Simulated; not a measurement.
What PBEsol and HSE06 cost for Na31Cl32

The system is a supercell of composition Na31Cl32 with a charge of +1 per cell. A run at the HSE06 level (63 atoms, 1×1×1 shifted k mesh) needed 24 s, on one NVIDIA GB200 GPU and 8 threads of an Arm Neoverse V2.

Cell: 63 atoms, edges of 11.200 Å, angles of 90°, 22.30 Å³ per atom. Single point with forces, populations and analysis of states, computed with an electronic-structure code. Settings: plane waves to 420 eV with PAW; a 1×1×1 shifted k mesh; no spin polarisation; symmetry off. HSE06 took 24 s on one NVIDIA GB200 GPU and 8 threads of an Arm Neoverse V2. Result: largest force 0.030 eV/Å.

At one k point in this cell, the results of HSE06 may be off.

Starting cell: 63 atoms, edges of 11.200 Å, angles of 90°, 22.30 Å³ per atom. Its atoms' positions may differ from those above. Relaxation of the atoms, computed with an electronic-structure code. Further output: populations. Settings: plane waves to 420 eV with PAW; a 1×1×1 shifted k mesh; no spin polarisation; symmetry off. PBEsol took 4.2 s on one NVIDIA GB200 GPU and 8 threads of an Arm Neoverse V2. Result: no gap.

The HSE06 run was launched with:
    dft run in.yaml --threads 8 --pin off --max-ram 118750MiB --runs-dir r --events-out ev --progress --plain --backend cuda --devices 0, --max-vram 170GiB

Each time is the wall time of a single run on a shared host, where other jobs can slow it. Other jobs may have used the GPU too. The times of the program are those of a development build of December 2026. The 1×1×1 mesh is coarse, and a denser one would cost more. Results belong to these settings; their convergence is not shown here.
